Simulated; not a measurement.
# What PBE and r²SCAN cost for KPuCO5

The system is a crystal of composition KPuCO5. A run at the r²SCAN level (16 atoms, 7×7×3 k mesh) finished in 1.8 min, on 1 thread of an Intel Xeon Platinum 8559C (Emerald Rapids). Every run below took under five minutes.

Cell: 16 atoms, space group P6_3/mmc, edges of 5.090, 5.090 and 9.830 Å, angles of 90°, 90° and 120°, 13.78 Å³ per atom. Single points with forces, stress, populations and field gradients, run with an electronic-structure code. Settings: a 7×7×3 k mesh; spin-polarised. Each one ran with 1 thread of an Intel Xeon Platinum 8559C (Emerald Rapids).
- PBE (plane waves to 420 eV with PAW): 81 s; gap 0.87 eV, pressure 2.7 GPa, largest force 0.002 eV/Å, net moment 0.00 μB
- r²SCAN (plane waves to 500 eV with PAW): 1.8 min; gap 2.02 eV, pressure −1.3 GPa, largest force 0.468 eV/Å, net moment 6.00 μB

No cost ratio is given, since the runs differ in settings.

The r²SCAN run was launched with `dft run input.yaml --threads 1 --pin off --max-ram 3072MiB --backend cpu --events-out ev --progress --plain --runs-dir out`.

Times are wall-clock times, each measured once on a shared host, where other jobs can slow it. The program was a development build of December 2026, and later builds may differ in speed. With spin, its times can include a search for a lower state. Gaps are read on the k mesh, which can miss the band edges. Some runs may not have reached the lowest state. Results belong to these settings; their convergence is not shown here.
